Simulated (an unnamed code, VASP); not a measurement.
# What PBE and G₀W₀@HSE06 cost for SiO2

The system is a crystal of composition SiO2. A run at the G₀W₀@HSE06 level (6 atoms, 4×4×4 k mesh) took 29 s in the unnamed code, on one NVIDIA H100 GPU and 2 threads of an AMD EPYC 7R13 (Zen 3).

Cell: 6 atoms, space group I-42d, edges of 5.063 Å, angles of 121.4°, 121.4° and 87.6°, 14.96 Å³ per atom. Single points, run with the unnamed code. Settings: no spin polarisation.

| Method | Basis | k mesh | Gap (eV) | Pressure (GPa) | Largest force (eV/Å) | Wall time | Hardware | Notes |
| --- | --- | --- | --- | --- | --- | --- | --- | --- |
| PBE | PAW, 420 eV | 3×3×3 | 5.92 | 4.4 | 0.271 | 0.77 s | 2 threads, Arm Neoverse V2 | also forces and stress |
| r²SCAN | PAW, 500 eV | 6×6×6 | 6.55 | 0.0 | 0.007 | 11 s | 2 threads, Intel Xeon Platinum 8259CL (Cascade Lake) | also forces and stress |
| HSE06 | PAW, 420 eV | 6×6×6 | 7.71 | 0.0 | 0.055 | 46 s | 1 × NVIDIA H100 + 2 threads, AMD EPYC 7R13 (Zen 3) | also forces, stress and bands on a path |
| PBE0 | PAW, 420 eV | 6×6×6 | 8.48 | −0.1 | 0.061 | 44 s | 1 × NVIDIA H100 + 2 threads, AMD EPYC 7R13 (Zen 3) | also forces, stress, bands on a path and fields on a grid |
| G₀W₀@HSE06 | PAW, 420 eV | 4×4×4 | 9.53 | – | – | 29 s | 1 × NVIDIA H100 + 2 threads, AMD EPYC 7R13 (Zen 3) | 203 empty bands; screening to 100 eV; contour deformation |
| G₀W₀@PBEsol | PAW, 420 eV | 4×4×4 | 9.09 | – | – | 17 s | 1 × NVIDIA H100 + 2 threads, AMD EPYC 7R13 (Zen 3) | 451 empty bands; screening to 170 eV; contour deformation |

No ratio to PBE is drawn for the higher levels, since the runs differ in hardware and settings. The 9.53 eV of G₀W₀@HSE06 is a quasiparticle gap; its starting point has 7.71 eV.

The cell is the same as above. Single points, computed with VASP 6.6.1. Settings: no spin polarisation.

| Method | Basis | k mesh | Gap (eV) | Pressure (GPa) | Largest force (eV/Å) | Hardware | Notes |
| --- | --- | --- | --- | --- | --- | --- | --- |
| LDA | PAW (O, Si), 520 eV | 8×8×8 | 5.70 | −1.0 | 0.068 | 2 MPI ranks, Intel Xeon 6975P-C (Granite Rapids) | also forces, stress and bands on a path |
| r²SCAN | PAW (O, Si), 520 eV | 8×8×8 | 6.54 | 0.2 | 0.008 | 2 MPI ranks, Intel Xeon 6975P-C (Granite Rapids) | also forces, stress and bands on a path |
| HSE06 | PAW (O, Si), 520 eV | 4×4×4 | 7.73 | −0.1 | 0.072 | 4 MPI ranks, Intel Xeon Platinum 8488C (Sapphire Rapids) | PRECFOCK = Fast; also forces, stress and bands on a path |
| evGW₀@LDA | PAW (O_GW, Si_GW), 500 eV | 4×4×4 | 9.44 | – | – | 4 MPI ranks, Intel Xeon Platinum 8488C (Sapphire Rapids) | 390 bands; screening to 150 eV; 4 iterations; PRECFOCK = Fast |

The gap is 0.84 eV wider with r²SCAN than with LDA. The 9.44 eV of evGW₀@LDA is a quasiparticle gap; its starting point has 5.71 eV.

The starting cell is the same as above. Relaxations of cell and atoms, run with the unnamed code. Settings: an 8×8×8 k mesh; no spin polarisation. Each one ran with 2 threads of an Arm Neoverse V1.

| Method | Basis | Relaxed volume (Å³/atom) | Gap (eV) | Wall time |
| --- | --- | --- | --- | --- |
| PBE | PAW, 420 eV | 15.52 | 5.74 | 54 s |
| r²SCAN | PAW, 500 eV | 14.96 | 6.55 | 46 s |

No cost ratio is given, since the runs differ in settings.

The r²SCAN (unnamed code, relaxation) run was launched with `dft run input.yaml --threads 2 --pin off --max-ram 5632MiB --backend cpu --events-out ev --progress --plain --runs-dir out`.

Each time is the wall time of a single run on a host shared with other jobs, which makes it rough. Other jobs may have used the GPU too. The unnamed code was a development build of December 2026, and later builds may differ in speed. Gaps are read on the k mesh, which can miss the band edges. Results belong to these settings; their convergence is not shown here.
